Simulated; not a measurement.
# What PBE and r²SCAN cost for TcCl3

The system is a crystal of composition TcCl3. A relaxation of cell and atoms at the r²SCAN level (8 atoms, 5×5×4 k mesh) took 53 s, on 2 threads of an AMD EPYC 9R45 (Zen 5).

Starting cell: 8 atoms, space group C2/m, edges of 5.710, 5.710 and 6.194 Å, angles of 99.7°, 99.7° and 116.8°, 21.35 Å³ per atom. Relaxation of cell and atoms, computed with an electronic-structure code. Settings: plane waves to 500 eV with PAW (an earlier set); a 5×5×4 k mesh; no spin polarisation. r²SCAN took 53 s on 2 threads of an AMD EPYC 9R45 (Zen 5). Result: relaxed volume 22.46 Å³/atom, no gap.

The cell is the same as at the start above. Single point with forces, stress, Bader charges and fields on a grid, computed with an electronic-structure code. Settings: plane waves to 600 eV with PAW; a 6×6×6 k mesh; no spin polarisation. PBE took 1.8 min on 1 thread of an Arm Neoverse V2. Result: no gap, pressure 1.5 GPa, largest force 0.550 eV/Å.

The forces show that the atoms are well away from equilibrium.

The r²SCAN run was launched with `dft run input.yaml --threads 2 --pin off --max-ram 5632MiB --backend cpu --events-out ev --progress --plain --runs-dir out`.

Times are wall-clock times, each measured once on a shared host, where other jobs can slow it. The program was a development build of December 2026, and later builds may differ in speed. Results belong to these settings; their convergence is not shown here.
